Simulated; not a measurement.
# The cost of calculations on C3H9O3Ti

C3H9O3Ti has 16 atoms, and is taken here as neutral and with spin multiplicity 2. A run at the RPA@PBE/def2-TZVP level (285 basis functions) needed 20 s, on 4 threads of an Arm Neoverse V1, building on an earlier run.

Neighbour distances: Ti–O 1.79 Å, C–O 1.39 Å, C–H 1.12 Å. Single points, computed with an electronic-structure code. Settings: unrestricted; no search from other starts. Hardware for each run: 4 threads of an Arm Neoverse V1.

| Method | Basis | Energy (hartree) | Correlation energy (hartree) | Dipole (D) | Wall time | Notes |
| --- | --- | --- | --- | --- | --- | --- |
| PBE-D4 | def2-TZVP (285 functions) | −1194.53169 | – | 0.02 | 8.0 s | started from an earlier run; also forces |
| revPBE-D4 | def2-TZVP (285 functions) | −1194.96804 | – | – | 7.0 s | started from an earlier run |
| B97M-V | def2-TZVP (285 functions) | −1194.85282 | – | – | 36 s | started from an earlier run |
| r²SCAN-D4 | def2-TZVP (285 functions) | −1194.93071 | – | – | 17 s | started from an earlier run |
| HF | STO-3G (57 functions) | −1179.00795 | – | – | 0.55 s |  |
| HSE06-D4 | def2-TZVP (285 functions) | −1194.52634 | – | – | 17 s | started from an earlier run |
| PBE0-D4 | def2-TZVP (285 functions) | −1194.55265 | – | – | 16 s | started from an earlier run |
| PBE-QIDH | STO-3G (57 functions) | −1180.76475 | – | – | 5.5 s | 11 frozen orbitals; also forces |
| MP2 | def2-TZVP (285 functions) | −1193.66938 | −1.54201 | – | 15 s | 11 frozen orbitals; started from an earlier run |
| RPA@PBE | def2-TZVP (285 functions) | −1194.46563 | −2.48982 | – | 20 s | 11 frozen orbitals; started from an earlier run |

No ratio to PBE-D4/def2-TZVP is drawn for the higher levels, since the runs differ in settings.

Another geometry was used too. Neighbour distances: Ti–O 1.78 Å, C–O 1.38 Å, C–H 1.11 Å. Single points, computed with an electronic-structure code. Settings: unrestricted. Each run used 8 threads of an Intel Xeon Platinum 8488C (Sapphire Rapids).

| Method | Basis | Energy (hartree) | Wall time | Notes |
| --- | --- | --- | --- | --- |
| PBE-D4 | def2-TZVPP (376 functions) | −1194.53718 | 5.2 s | also forces |
| CCSD(T) | def2-SVP (149 functions) | −1192.96129 | 93 s |  |

No cost ratio is given, since the runs differ in settings.

The RPA@PBE/def2-TZVP run was launched with `dft run in.yaml --threads 4 --pin off --events-out ev --progress --plain --max-ram 4787MiB`.

Each time is the wall time of a single run on a shared host, where other jobs can slow it. The program was a development build of December 2026, and later builds may differ in speed. Unless noted, its times include a search for a lower state from other starts. The results hold for the settings shown, and need not be converged.
